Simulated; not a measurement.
# What PBE and CCSD(T) cost for CH4OSi2

CH4OSi2 has 8 atoms, and is taken here as neutral and with spin multiplicity 1. A run at the CCSD(T)/def2-TZVPP level (202 basis functions) took 55 s, on 2 threads of an Arm Neoverse V2.

Neighbour distances include: Si–Si 2.36 Å, Si–O 1.65 to 1.72 Å, Si–C 1.70 to 1.85 Å, Si–H 1.48 to 1.49 Å. Single points, computed with an electronic-structure code. Settings: def2-TZVPP (202 functions). Each one ran with 2 threads of an Arm Neoverse V2.

| Method | Energy (hartree) | Correlation energy (hartree) | HOMO–LUMO gap (eV) | Wall time | Notes |
| --- | --- | --- | --- | --- | --- |
| PBE-D4 | −694.36976 | – | – | 2.2 s |  |
| r²SCAN-D4 | −694.68736 | – | – | 4.9 s |  |
| B3LYP-D4 | −694.84931 | – | – | 3.3 s |  |
| PBE0-D4 | −694.42775 | – | 5.40 | 3.2 s |  |
| ωB97M-V | −694.71737 | – | – | 9.5 s |  |
| CCSD(T) | −693.68850 | −0.68694 | – | 55 s | 12 frozen orbitals |

At the same numerical settings on the same kind of machine, r²SCAN-D4 took about 2.2 times as long as PBE-D4, ωB97M-V about 4.3 times and CCSD(T) about 25 times.

The CCSD(T) run was launched with `dft run in.yaml --threads 2 --pin off --events-out ev --progress --plain --max-ram 4352MiB`.

Times are wall-clock times, each measured once on a shared host, where other jobs can slow it. The program was a development build of December 2026, and later builds may differ in speed. Unless noted, its times include a search for a lower state from other starts. The results hold for the settings shown, and need not be converged.
